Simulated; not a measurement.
SnSi2H6O8F2: results and run times by method

SnSi2H6O8F2 has 19 atoms, and is taken here as neutral and with spin multiplicity 1. A run at the CCSD(T)/def2-TZVPP level (528 basis functions) took 77 s, on one NVIDIA H100 GPU and 11 threads of an AMD EPYC 7R13 (Zen 3). Every run below took under five minutes.

Neighbour distances include: Sn–Si 2.88 Å, Sn–F 1.89 to 1.90 Å, Sn–O 1.95 to 2.39 Å, Si–O 1.60 to 1.68 Å. Single points, run with an electronic-structure code. Settings: core potential. Each run used one NVIDIA H100 GPU and 11 threads of an AMD EPYC 7R13 (Zen 3).

Method        Basis                       Energy (hartree)  Correlation energy (hartree)  HOMO–LUMO gap (eV)  Dipole (D)  Wall time  Notes
BLYP-D4       def2-TZVPP (528 functions)  −1599.22090       –                             4.65                –           2.0 s
revPBE-D4     def2-TZVPP (528 functions)  −1599.01710       –                             4.80                –           2.0 s
B97M-V        def2-TZVPP (528 functions)  −1598.95047       –                             5.46                –           2.6 s
r²SCAN-D4     def2-TZVPP (528 functions)  −1599.02666       –                             5.41                6.45        2.4 s      also forces
CAM-B3LYP-D4  def2-TZVPP (528 functions)  −1599.15080       –                             9.97                –           2.5 s
HSE06-D4      def2-TZVPP (528 functions)  −1598.24416       –                             6.70                –           2.3 s
PBE0-D4       def2-TZVPP (528 functions)  −1598.29355       –                             7.48                –           2.0 s
B2PLYP        def2-TZVPP (528 functions)  −1598.42940       –                             –                   –           3.0 s      24 frozen orbitals
MP2           def2-QZVPP (972 functions)  −1596.92825       −3.38773                      –                   –           5.5 s      24 frozen orbitals
RPA@PBE       def2-TZVPP (528 functions)  −1597.66927       −4.38274                      –                   –           3.5 s      24 frozen orbitals
CCSD(T)       def2-TZVPP (528 functions)  −1596.52560       −3.04871                      –                   –           77 s       24 frozen orbitals

No ratio to BLYP-D4/def2-TZVPP is drawn for the higher levels, because of different settings or a GPU on a shared host.

The CCSD(T)/def2-TZVPP run was launched with:
    dft run in.yaml --threads 11 --pin off --events-out ev --progress --plain --max-ram 120832MiB --backend cuda --devices 0, --max-vram 75GiB

Times are wall-clock times, each measured once on a shared host, where other jobs can slow it. The times of the program are those of a development build of December 2026. Unless noted, its times include a search for a lower state from other starts. The results hold for the settings shown, and need not be converged.
